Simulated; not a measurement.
# C8H4O at 3 levels of theory: results, times and hardware

C8H4O (SMILES C#Cc1ccc(C#C)o1) has 13 atoms, and is taken here as neutral and with spin multiplicity 1. A run at the CCSD(T)/def2-SVP level (146 basis functions) took 47 s, on 4 threads of an Arm Neoverse V1.

Neighbour distances: C–O 1.36 Å, C–C 1.21 to 1.42 Å, C–H 1.07 to 1.09 Å. Single points, run with an electronic-structure code. Hardware for each run: 4 threads of an Arm Neoverse V1.

| Method | Basis | Energy (hartree) | Correlation energy (hartree) | Wall time | Notes |
| --- | --- | --- | --- | --- | --- |
| MP2 | def2-TZVPP (335 functions) | −381.56215 | −1.45053 | 13 s | 9 frozen orbitals |
| CCSD(T) | def2-SVP (146 functions) | −380.96500 | −1.28182 | 47 s | 9 frozen orbitals |

No cost ratio is given, since the runs differ in settings.

Another geometry was used too. Neighbour distances: C–O 1.35 Å, C–C 1.20 to 1.41 Å, C–H 1.05 to 1.07 Å. Single point, run with an electronic-structure code. Settings: def2-SVP (146 functions); no search from other starts. r²SCAN-D4 took 1.9 s on 4 threads of an Arm Neoverse V1. Result: energy −381.81612 hartree.

The CCSD(T)/def2-SVP run was launched with `dft run input.yaml --threads 4 --pin off --max-ram 7830MiB --events-out events.jsonl --progress --plain --runs-dir runs`.

Each time is the wall time of a single run on a shared host, where other jobs can slow it. The program was a development build of December 2026, and later builds may differ in speed. Unless noted, its times include a search for a lower state from other starts. The results hold for the settings shown, and need not be converged.
